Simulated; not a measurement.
# CH6AlBOSi at 8 levels of theory: results, times and hardware

CH6AlBOSi (SMILES C[Si]1(O)[BH][AlH]1) has 11 atoms, and is taken here as neutral and with spin multiplicity 1. A run at the CCSD(T)/def2-TZVPP level (261 basis functions) needed 1.9 min, on 4 threads of an Arm Neoverse V2.

Neighbour distances include: Al–Si 2.72 Å, Si–O 1.65 Å, Si–C 1.88 Å, B–Si 1.84 Å. Single points, run with an electronic-structure code. Hardware for each run: 4 threads of an Arm Neoverse V2.

| Method | Basis | Energy (hartree) | Correlation energy (hartree) | HOMO–LUMO gap (eV) | Dipole (D) | Wall time | Notes |
| --- | --- | --- | --- | --- | --- | --- | --- |
| PBE-D4 | def2-TZVPP (261 functions) | −673.31628 | – | 2.53 | 1.29 | 2.6 s | also forces |
| r²SCAN-D4 | def2-TZVPP (261 functions) | −673.64092 | – | 2.94 | 1.35 | 4.7 s | also forces |
| B3LYP-D4 | def2-TZVPP (261 functions) | −673.83315 | – | 3.71 | 1.28 | 4.9 s | also forces |
| PBE0-D4 | def2-TZVPP (261 functions) | −673.37506 | – | 4.06 | – | 3.2 s |  |
| ωB97X-V | def2-TZVPP (261 functions) | −673.63238 | – | 7.92 | – | 8.0 s |  |
| B2PLYP | def2-TZVPP (261 functions) | −673.41442 | – | – | – | 5.5 s | 13 frozen orbitals |
| MP2 | def2-QZVPP (491 functions) | −672.59349 | −0.77665 | – | – | 24 s | 13 frozen orbitals |
| CCSD(T) | def2-TZVPP (261 functions) | −672.59567 | −0.80096 | – | – | 1.9 min | 13 frozen orbitals |

On like hardware and at like settings, r²SCAN-D4/def2-TZVPP took about 1.8 times as long as PBE-D4/def2-TZVPP, and B3LYP-D4/def2-TZVPP about 1.9 times. No ratio to PBE-D4/def2-TZVPP is drawn for the other higher levels, since the runs differ in settings.

The CCSD(T)/def2-TZVPP run was launched with `dft run in.yaml --threads 4 --pin off --events-out ev --progress --plain --max-ram 10444MiB`.

Times are wall-clock times, each measured once on a host shared with other jobs, which makes it rough. The program was a development build of December 2026, and later builds may differ in speed. Unless noted, its times include a search for a lower state from other starts. The results hold for the settings shown, and need not be converged.
